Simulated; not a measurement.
# What HF and r²SCAN cost for C2FNaO

C2FNaO has 5 atoms, and is taken here with a charge of −1 and with spin multiplicity 2. A run at the r²SCAN-D4/def2-SVPD level (104 basis functions) needed 3.3 s, on 2 threads of an Arm Neoverse V1. Every run below took under ten seconds.

Neighbour distances: Na–O 2.83 Å, C–F 1.38 Å, C–O 1.23 Å, C–C 1.23 Å. Single points, run with an electronic-structure code. Settings: unrestricted. Each run used 2 threads of an Arm Neoverse V1.

| Method | Basis | Energy (hartree) | Wall time | Notes |
| --- | --- | --- | --- | --- |
| r²SCAN-D4 | def2-SVPD (104 functions) | −413.12416 | 3.3 s | no search from other starts |
| HF | STO-3G (29 functions) | −406.07349 | 0.32 s |  |

No cost ratio is given, since the runs differ in settings. ⟨S²⟩ of the unrestricted determinant reaches 1.05, against 0.75 for a pure spin state.

The r²SCAN-D4/def2-SVPD run was launched with `dft run input.yaml --threads 2 --pin off --max-ram 4350MiB --events-out events.jsonl --progress --plain --runs-dir runs`.

Each time is the wall time of a single run on a host shared with other jobs, which makes it rough. The times of the program are those of a development build of December 2026. Unless noted, its times include a search for a lower state from other starts. The results hold for the settings shown, and need not be converged.
